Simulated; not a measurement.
How long does MP2 take for Si2NF2?

Si2NF2 (SMILES F[Si](F)=[N+]=[Si]) has 5 atoms, and is taken here with a charge of +1 and with spin multiplicity 1. A run at the MP2/def2-TZVPP level (177 basis functions) took 2.9 s, on 1 thread of an Intel Xeon 6975P-C (Granite Rapids). Every run below took under ten seconds.

Neighbour distances: Si–F 1.57 Å, Si–N 1.61 to 1.62 Å. Single points, run with an electronic-structure code. Hardware for each run: 1 thread of an Intel Xeon 6975P-C (Granite Rapids).

Method   Basis                       Energy (hartree)  Correlation energy (hartree)  HOMO–LUMO gap (eV)  Wall time  Notes
PBE0     def2-TZVPD (203 functions)  −832.89928        –                             6.78                5.7 s      also forces
MP2      def2-TZVPP (177 functions)  −832.06964        −0.86250                      –                   2.9 s      13 frozen orbitals
CCSD(T)  def2-SVP (78 functions)     −831.36224        −0.70330                      –                   2.5 s      13 frozen orbitals

No ratio to PBE0/def2-TZVPD is drawn for MP2/def2-TZVPP or CCSD(T)/def2-SVP, since the runs differ in settings.

Another geometry was used too. Neighbour distances: Si–F 1.55 to 1.56 Å, Si–N 1.63 to 1.65 Å. Single point, computed with an electronic-structure code. Settings: def2-SVP (78 functions); no search from other starts. r²SCAN-D4 took 1.1 s on 1 thread of an Intel Xeon 6975P-C (Granite Rapids). Result: energy −832.69383 hartree, HOMO–LUMO gap 5.11 eV.

The MP2/def2-TZVPP run was launched with:
    dft run input.yaml --threads 1 --pin off --max-ram 2610MiB --events-out events.jsonl --progress --plain --runs-dir runs

Times are wall-clock times, each measured once on a host shared with other jobs, which makes it rough. The times of the program are those of a development build of December 2026. Unless noted, its times include a search for a lower state from other starts. Results belong to these settings; their convergence is not shown here.
